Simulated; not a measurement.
# What PBE and CCSDT(Q) cost for BSO

BSO has 3 atoms, and is taken here with a charge of +1 and with spin multiplicity 3, which need not be its ground state. A run at the CCSDT(Q)/cc-pVDZ level (46 basis functions) needed 2.5 min, on 1 thread of an Intel Xeon at 2.5 GHz. Every run below took under five minutes.

Neighbour distances: S–O 1.51 Å, B–S 1.76 Å. Single points, computed with an electronic-structure code. Settings: cc-pVDZ (46 functions). Each one ran with 1 thread of an Intel Xeon at 2.5 GHz.

| Method | Energy (hartree) | Correlation energy (hartree) | Wall time | Notes |
| --- | --- | --- | --- | --- |
| PBE | −497.46428 | – | 8.0 s | unrestricted |
| r²SCAN | −497.66569 | – | 7.5 s | unrestricted; also forces |
| HF | −496.60225 | – | 12 s | unrestricted |
| B3LYP | −497.75486 | – | 4.0 s | unrestricted |
| CAM-B3LYP | −497.69586 | – | 4.9 s | unrestricted |
| r²SCANh | −497.65426 | – | 9.0 s | unrestricted |
| B2PLYP | −497.51037 | – | 8.5 s | 7 frozen orbitals; unrestricted |
| RPA@PBE | −497.12710 | −0.58539 | 13 s | 7 frozen orbitals; unrestricted |
| BCCD | −496.94975 | −0.36030 | 43 s | 7 frozen orbitals; restricted open-shell |
| CCSDT(Q) | −496.97453 | −0.37228 | 2.5 min | 7 frozen orbitals; unrestricted |

No ratio to PBE is drawn for the higher levels, because of different settings or searches for a lower state. The T1 diagnostic reaches 0.079, so coupled cluster is less dependable here than usual. A busy host probably lengthened the runs of HF, r²SCANh and RPA@PBE.

The CCSDT(Q) run was launched with `dft run in.yaml --threads 1 --pin off --events-out ev --progress --plain --max-ram 2393MiB`.

Times are wall-clock times, each measured once on a host shared with other jobs, which makes it rough. The times of the program are those of a development build of December 2026. Unless noted, its times include a search for a lower state from other starts. Results belong to these settings; their convergence is not shown here.
